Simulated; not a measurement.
# The cost of calculations on Ga9Al7N16

The system is a periodic cell of composition Ga9Al7N16. A run at the HSE06 level (96 atoms, 1×1×1 k mesh) finished in 37 s, on one NVIDIA H100 GPU and 4 threads of an AMD EPYC 7R13 (Zen 3). Every run below took under a minute.

Cell: 96 atoms, space group P1, edges of 9.451, 10.913 and 10.214 Å, angles of 90°, 10.97 Å³ per atom. Single point with forces, populations and analysis of states, computed with an electronic-structure code. Settings: plane waves to 420 eV with PAW; a 1×1×1 k mesh; no spin polarisation. HSE06 took 37 s on one NVIDIA H100 GPU and 4 threads of an AMD EPYC 7R13 (Zen 3). Result: gap 4.16 eV, largest force 0.131 eV/Å.

Starting cell: 96 atoms, space group P1, edges of 9.457, 10.920 and 10.193 Å, angles of 90°, 10.97 Å³ per atom. Relaxation of the atoms and part of the cell, computed with an electronic-structure code. Further output: populations and fields on a grid. Settings: plane waves to 420 eV with PAW; a 1×1×1 shifted k mesh; no spin polarisation; symmetry off. PBEsol took 9.6 s on one NVIDIA H100 GPU and 4 threads of an AMD EPYC 7R13 (Zen 3). Result: relaxed volume 10.97 Å³/atom, gap 3.77 eV.

The HSE06 run was launched with `dft run in.yaml --threads 4 --pin off --max-ram 42750MiB --runs-dir r --events-out ev --progress --plain --backend cuda --devices 0, --max-vram 37GiB`.

Times are wall-clock times, each measured once on a shared host, where other jobs can slow it. Other jobs may have used the GPU too. The times of the program are those of a development build of December 2026. Gaps are read on the k mesh, which can miss the band edges. Results belong to these settings; their convergence is not shown here.
